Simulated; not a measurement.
# Pb4TeSe3 at 3 levels of theory: results, times and hardware

The system is a crystal of composition Pb4TeSe3. A run at the r²SCAN level (8 atoms, 8×8×4 k mesh) took 28 s, on 4 threads of an Intel Xeon 6975P-C (Granite Rapids), building on an earlier run.

Cell: 8 atoms, space group P4/mmm, edges of 4.469, 4.469 and 12.610 Å, angles of 90°, 31.49 Å³ per atom. Single points, computed with an electronic-structure code. Settings: no spin polarisation. Each run used 4 threads of an Intel Xeon 6975P-C (Granite Rapids).

| Method | Basis | k mesh | Gap (eV) | Pressure (GPa) | Largest force (eV/Å) | Wall time | Notes |
| --- | --- | --- | --- | --- | --- | --- | --- |
| PBE | PAW, 420 eV | 6×6×2 | 0.26 | 0.0 | 0.008 | 2.8 s | also forces and stress |
| PBEsol | PAW, 420 eV | 8×8×4 | 0.19 | −2.5 | 0.010 | 35 s | also forces, stress, bands on a path, DOS, Bader charges, populations and fields on a grid |
| r²SCAN | PAW, 500 eV | 8×8×4 | 0.51 | – | – | 28 s | started from an earlier run; also bands on a path |

No ratio to PBE is drawn for r²SCAN, since the runs differ in settings.

The r²SCAN run was launched with `dft run input.yaml --threads 4 --pin off --max-ram 8192MiB --backend cpu --events-out ev --progress --plain --runs-dir out`.

Each time is the wall time of a single run on a host shared with other jobs, which makes it rough. The program was a development build of December 2026, and later builds may differ in speed. Gaps are read on the k mesh, which can miss the band edges. Results belong to these settings; their convergence is not shown here.
